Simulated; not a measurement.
The cost of calculations on CH4BFOS

CH4BFOS (SMILES CSB(O)F) has 9 atoms, and is taken here as neutral and with spin multiplicity 1. A run at the CCSD(T)/def2-TZVPP level (222 basis functions) took 3.3 min, on 2 threads of an Arm Neoverse V1. Every run below took under five minutes.

Neighbour distances include: C–S 1.81 Å, B–S 1.80 Å, B–F 1.34 Å, B–O 1.35 Å. Single points, run with an electronic-structure code. Each run used 2 threads of an Arm Neoverse V1.

Method     Basis                       Energy (hartree)  Correlation energy (hartree)  HOMO–LUMO gap (eV)  Dipole (D)  Wall time  Notes
LDA        def2-TZVPP (222 functions)  −635.68851        –                             5.63                –           1.8 s
revPBE-D4  def2-TZVPP (222 functions)  −638.75049        –                             5.67                –           2.7 s
B97M-V     def2-TZVPP (222 functions)  −638.73863        –                             6.23                –           14 s
r²SCAN-D4  def2-TZVPP (222 functions)  −638.74232        –                             6.39                2.08        7.5 s      also forces
HSE06-D4   def2-TZVPP (222 functions)  −638.47382        –                             6.99                –           4.5 s
PBE0-D4    def2-TZVPP (222 functions)  −638.49297        –                             7.76                –           4.3 s
ωB97X-V    def2-TZVPP (222 functions)  −638.74793        –                             12.00               –           12 s
B2PLYP     def2-TZVPP (222 functions)  −638.59718        –                             –                   –           8.0 s      9 frozen orbitals
MP2        def2-QZVPP (418 functions)  −638.01347        −1.00973                      –                   –           28 s       9 frozen orbitals
RPA@PBE    def2-TZVPP (222 functions)  −638.40222        −1.47818                      –                   –           7.5 s      9 frozen orbitals
CCSD(T)    def2-TZVPP (222 functions)  −637.98231        −1.00074                      –                   –           3.3 min    9 frozen orbitals

With matching settings and hardware, B2PLYP/def2-TZVPP took about 4.6 times as long as LDA/def2-TZVPP, RPA@PBE/def2-TZVPP about 4.3 times and CCSD(T)/def2-TZVPP about 110 times. No ratio to LDA/def2-TZVPP is drawn for r²SCAN-D4/def2-TZVPP or MP2/def2-QZVPP, since the runs differ in settings.

The CCSD(T)/def2-TZVPP run was launched with:
    dft run in.yaml --threads 2 --pin off --events-out ev --progress --plain --max-ram 4352MiB

Times are wall-clock times, each measured once on a host shared with other jobs, which makes it rough. The times of the program are those of a development build of December 2026. Unless noted, its times include a search for a lower state from other starts. Results belong to these settings; their convergence is not shown here.
